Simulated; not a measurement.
# The cost of calculations on Si3Se4

Si3Se4 has 7 atoms, and is taken here with a charge of +1 and with spin multiplicity 2. A run at the PBE0-D4/def2-TZVP level (303 basis functions) needed 16 s, on 4 threads of an AMD EPYC 9B45 (Zen 5), building on an earlier run. Every run below took under a minute.

Neighbour distances: Si–Se 2.12 to 2.31 Å. Single points, run with an electronic-structure code. Settings: def2-TZVP (303 functions); unrestricted; no search from other starts; started from an earlier run. Each one ran with 4 threads of an AMD EPYC 9B45 (Zen 5).
- PBE-D4 (also forces): 4.8 s; energy −10472.75552 hartree
- r²SCAN-D4: 12 s; energy −10474.47503 hartree
- PBE0-D4: 16 s; energy −10473.10566 hartree

No ratio to PBE-D4 is drawn for r²SCAN-D4 or PBE0-D4, since the runs differ in settings.

The PBE0-D4 run was launched with `dft run in.yaml --threads 4 --pin off --events-out ev --progress --plain --max-ram 6963MiB`.

Each time is the wall time of a single run on a shared host, where other jobs can slow it. The times of the program are those of a development build of December 2026. The results hold for the settings shown, and need not be converged.
